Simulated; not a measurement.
# C2H5NOSi: results and run times by method

C2H5NOSi (SMILES O=C=NC[SiH3]) has 10 atoms, and is taken here as neutral and with spin multiplicity 1. A run at the CCSD(T)/def2-TZVPP level (236 basis functions) needed 98 s, on 4 threads of an Arm Neoverse V2. Every run below took under five minutes.

Neighbour distances include: Si–C 1.90 Å, C–O 1.17 Å, C–N 1.20 to 1.43 Å, Si–H 1.48 to 1.49 Å. Single points, run with an electronic-structure code. Each one ran with 4 threads of an Arm Neoverse V2.

| Method | Basis | Energy (hartree) | Correlation energy (hartree) | HOMO–LUMO gap (eV) | Dipole (D) | Wall time | Notes |
| --- | --- | --- | --- | --- | --- | --- | --- |
| LDA | def2-TZVPP (236 functions) | −495.90116 | – | 5.46 | – | 1.0 s |  |
| revPBE-D4 | def2-TZVPP (236 functions) | −498.67782 | – | 5.55 | – | 1.6 s |  |
| B97M-V | def2-TZVPP (236 functions) | −498.66696 | – | 6.04 | – | 7.0 s |  |
| r²SCAN-D4 | def2-TZVPP (236 functions) | −498.63452 | – | 6.13 | 2.75 | 3.7 s | also forces |
| CAM-B3LYP-D4 | def2-TZVPP (236 functions) | −498.69258 | – | 9.95 | – | 2.6 s |  |
| HSE06-D4 | def2-TZVPP (236 functions) | −498.39852 | – | 6.91 | – | 2.4 s |  |
| PBE0-D4 | def2-TZVPP (236 functions) | −498.41606 | – | 7.69 | – | 2.1 s |  |
| B2PLYP | def2-TZVPP (236 functions) | −498.49353 | – | – | – | 4.1 s | 9 frozen orbitals |
| MP2 | def2-QZVPP (448 functions) | −497.92780 | −0.93058 | – | – | 16 s | 9 frozen orbitals |
| RPA@PBE | def2-TZVPP (236 functions) | −498.32309 | −1.40845 | – | – | 4.0 s | 9 frozen orbitals |
| CCSD(T) | def2-TZVPP (236 functions) | −497.91532 | −0.93626 | – | – | 98 s | 9 frozen orbitals |

With matching settings and hardware, B2PLYP/def2-TZVPP took about 4.1 times as long as LDA/def2-TZVPP, RPA@PBE/def2-TZVPP about 4.0 times and CCSD(T)/def2-TZVPP about 98 times. No ratio to LDA/def2-TZVPP is drawn for r²SCAN-D4/def2-TZVPP or MP2/def2-QZVPP, since the runs differ in settings.

The CCSD(T)/def2-TZVPP run was launched with `dft run in.yaml --threads 4 --pin off --events-out ev --progress --plain --max-ram 10444MiB`.

Each time is the wall time of a single run on a shared host, where other jobs can slow it. The times of the program are those of a development build of December 2026. Unless noted, its times include a search for a lower state from other starts. Results belong to these settings; their convergence is not shown here.
